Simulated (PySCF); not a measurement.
# C4H6F2 at 3 levels of theory: results, times and hardware

C4H6F2 (SMILES C=CCC(F)F) has 12 atoms, and is taken here as neutral and with spin multiplicity 1. An NMR calculation at the PBE0/pcSseg-1 level (132 basis functions) finished in 9.4 s in PySCF, on 1 thread of an Arm Neoverse V2.

Neighbour distances: C–F 1.36 Å, C–C 1.32 to 1.52 Å, C–H 1.08 to 1.10 Å. NMR calculations, run with PySCF 2.14.0 (with in-house routines). Settings: density fitting. Hardware for each run: 1 thread of an Arm Neoverse V2.

| Method | Basis | Mean C shielding (ppm) | Mean H shielding (ppm) | HOMO–LUMO gap (eV) | Wall time | Notes |
| --- | --- | --- | --- | --- | --- | --- |
| LDA | pcSseg-1 (132 functions) | 67.9 | 26.38 | 5.63 | 9.8 s |  |
| OLYP | 6-31G* (96 functions) | 94.3 | 27.87 | 5.84 | 6.0 s |  |
| PBE0 | pcSseg-1 (132 functions) | 77.6 | 26.95 | 7.94 | 9.4 s | also field gradients |

No ratio to LDA/pcSseg-1 is drawn for PBE0/pcSseg-1, since the runs differ in settings.

Times are wall-clock times, each measured once on a shared host, where other jobs can slow it. Results belong to these settings; their convergence is not shown here.
